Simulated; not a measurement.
# The cost of calculations on BaHf7O15

The system is a periodic cell of composition BaHf7O15. A relaxation of cell and atoms at the r²SCAN level (23 atoms, 2×4×4 k mesh) needed 5.7 min, on 8 threads of an AMD EPYC 7R43 (Zen 3).

Starting cell: 23 atoms, space group Cm, edges of 10.064, 5.032 and 5.032 Å, angles of 90°, 11.08 Å³ per atom. Relaxations of cell and atoms, run with an electronic-structure code. Settings: a 2×4×4 k mesh; no spin polarisation.
- PBE (plane waves to 420 eV with PAW (an earlier set)): 2.7 min on 8 threads of an Intel Xeon Platinum 8259CL (Cascade Lake); relaxed volume 12.27 Å³/atom, gap 4.01 eV
- PBEsol (plane waves to 420 eV with PAW (an earlier set)): 2.8 min on 8 threads of an Intel Xeon Platinum 8259CL (Cascade Lake); relaxed volume 11.80 Å³/atom, gap 3.89 eV
- r²SCAN (plane waves to 500 eV with PAW (an earlier set)): 5.7 min on 8 threads of an AMD EPYC 7R43 (Zen 3); relaxed volume 12.07 Å³/atom, gap 4.78 eV

No ratio to PBE is drawn for r²SCAN, since the runs differ in hardware and settings.

The r²SCAN run was launched with `dft run input.yaml --threads 8 --pin off --max-ram 24576MiB --backend cpu --events-out ev --progress --plain --runs-dir out`.

Times are wall-clock times, each measured once on a host shared with other jobs, which makes it rough. The times of the program are those of a development build of December 2026. Gaps are read on the k mesh, which can miss the band edges. Results belong to these settings; their convergence is not shown here.
